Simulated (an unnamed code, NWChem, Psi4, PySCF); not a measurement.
# How long does CCSD(T) take for CH4N?

CH4N (SMILES [CH2]N) has 6 atoms, and is taken here as neutral and with spin multiplicity 4, which need not be its ground state. A run at the CCSD(T)/pc-2 level (116 basis functions) took 26 s in the unnamed code, on 1 thread of an Arm Neoverse V1.

Neighbour distances: C–N 1.39 Å, N–H 1.01 Å, C–H 1.08 Å. Single points, run with the unnamed code. Settings: unrestricted. Each run used 1 thread of an Arm Neoverse V1.

| Method | Basis | Energy (hartree) | Correlation energy (hartree) | Wall time | Notes |
| --- | --- | --- | --- | --- | --- |
| PBE | def2-TZVP (86 functions) | −94.83416 | – | 6.3 s |  |
| SVWN5 | def2-TZVP (86 functions) | −94.10503 | – | 4.8 s |  |
| r²SCAN | def2-TZVP (86 functions) | −94.90969 | – | 11 s |  |
| HF | def2-TZVP (86 functions) | −94.39019 | – | 2.6 s |  |
| B3LYP | def2-TZVP (86 functions) | −94.96539 | – | 7.2 s |  |
| HSE06 | def2-TZVP (86 functions) | −94.84206 | – | 8.4 s |  |
| ωB97M-V | def2-TZVP (86 functions) | −94.89622 | – | 58 s |  |
| B2PLYP | def2-TZVP (86 functions) | −94.86717 | – | 9.0 s | 2 frozen orbitals |
| MP2 | def2-TZVP (86 functions) | −94.69986 | −0.30968 | 2.5 s | 2 frozen orbitals |
| RPA@PBE | def2-TZVP (86 functions) | −94.93320 | −0.56069 | 11 s | 2 frozen orbitals |
| CCSD(T) | def2-TZVP (86 functions) | −94.74365 | −0.35346 | 36 s | 2 frozen orbitals |
| CCSD(T) | pc-2 (116 functions) | −94.76065 | −0.35776 | 26 s | 2 frozen orbitals |
| CCSDT | STO-3G (14 functions) | −93.01496 | −0.10024 | 0.80 s | 2 frozen orbitals |
| CCSDT(Q) | STO-3G (14 functions) | −93.01500 | −0.10028 | 1.0 s | 2 frozen orbitals |
| CCSDTQ | STO-3G (14 functions) | −93.01501 | −0.10029 | 34 s | 2 frozen orbitals |
| full CI | STO-3G (14 functions) | −93.01499 | – | 3.9 s | 2 frozen orbitals |

No ratio to PBE/def2-TZVP is drawn for the higher levels, because of different settings or searches for a lower state. MP2/def2-TZVP gives 88 % of the correlation energy of CCSD(T)/def2-TZVP.

The geometry is the same as above. Single points, computed with Psi4 1.11. Settings: def2-TZVP (86 functions); unrestricted.

| Method | Energy (hartree) | Correlation energy (hartree) | Dipole (D) | Hardware | Notes |
| --- | --- | --- | --- | --- | --- |
| PBE | −94.83416 | – | 2.43 | 1 thread, Intel Xeon at 2.5 GHz (Skylake/Cascade Lake) |  |
| M06-L | −94.93098 | – | 2.79 | 1 thread, Intel Xeon Platinum 8375C (Ice Lake) | also forces |
| HF | −94.23707 | – | 1.18 | 1 thread, Intel Xeon Platinum 8259CL (Cascade Lake) | also forces |
| HSE06 | −94.85724 | – | 2.57 | 1 thread, Intel Xeon Platinum 8259CL (Cascade Lake) | also forces |
| DSD-PBEP86 | −94.67294 | – | – | 1 thread, Intel Xeon Platinum 8488C (Sapphire Rapids) | 2 frozen orbitals; density fitting for correlation |
| MP2 | −94.59282 | −0.35575 | – | 1 thread, Intel Xeon Platinum 8259CL (Cascade Lake) | 2 frozen orbitals |
| MP3 | −94.61277 | −0.37570 | – | 1 thread, Intel Xeon Platinum 8488C (Sapphire Rapids) | 2 frozen orbitals |
| CCSD | −94.62169 | −0.38462 | – | 1 thread, Intel Xeon Platinum 8259CL (Cascade Lake) | 2 frozen orbitals |

MP2 gives 92 % of the correlation energy of CCSD. The T1 diagnostic reaches 0.089, so coupled cluster is less dependable here than usual.

The geometry is the same as above. Single points, run with PySCF 2.14.0. Settings: def2-TZVP (86 functions); unrestricted.

| Method | Energy (hartree) | Correlation energy (hartree) | Dipole (D) | Hardware | Notes |
| --- | --- | --- | --- | --- | --- |
| PBE | −94.83416 | – | 2.43 | 1 thread, Arm Neoverse V1 |  |
| r²SCAN | −94.90969 | – | 2.69 | 1 thread, Arm Neoverse V1 |  |
| PBE0 | −94.84747 | – | 2.60 | 1 thread, Arm Neoverse V1 |  |
| B2PLYP | −94.86717 | – | – | 1 thread, Arm Neoverse V2 | 2 frozen orbitals |
| CCSD(T) | −94.74365 | −0.35346 | – | 1 thread, Arm Neoverse V1 | 2 frozen orbitals |

The geometry is the same as above. Single points, run with NWChem 7.3.0. Settings: def2-TZVP (86 functions); unrestricted.

| Method | Energy (hartree) | Correlation energy (hartree) | Dipole (D) | Hardware | Notes |
| --- | --- | --- | --- | --- | --- |
| PBE | −94.83416 | – | – | 1 thread, Intel Xeon Platinum 8488C (Sapphire Rapids) |  |
| r²SCAN | −94.90969 | – | 2.69 | 1 thread, Intel Xeon Platinum 8488C (Sapphire Rapids) |  |
| HF | −94.39019 | – | 3.03 | 1 thread, AMD EPYC 9R45 (Zen 5) |  |
| PBE0 | −94.84747 | – | – | 1 thread, Intel Xeon Platinum 8488C (Sapphire Rapids) |  |
| B2PLYP | −94.86717 | – | – | 1 thread, Intel Xeon 6975P-C (Granite Rapids) | 2 frozen orbitals |
| MP2 | −94.69986 | −0.30968 | – | 1 thread, AMD EPYC 9R45 (Zen 5) | 2 frozen orbitals |
| CCSD(T) | −94.74365 | −0.35346 | – | 1 thread, Intel Xeon Platinum 8375C (Ice Lake) | 2 frozen orbitals |

MP2 gives 88 % of the correlation energy of CCSD(T).

The CCSD(T)/pc-2 run was launched with `dft run molecule.yaml --threads 1 --pin off --max-ram 3480MiB --events-out events.jsonl --progress --plain --runs-dir runs`.

Each time is the wall time of a single run on a host shared with other jobs, which makes it rough. The times of the unnamed code are those of a development build of December 2026. Unless noted, its times include a search for a lower state from other starts. The results hold for the settings shown, and need not be converged.
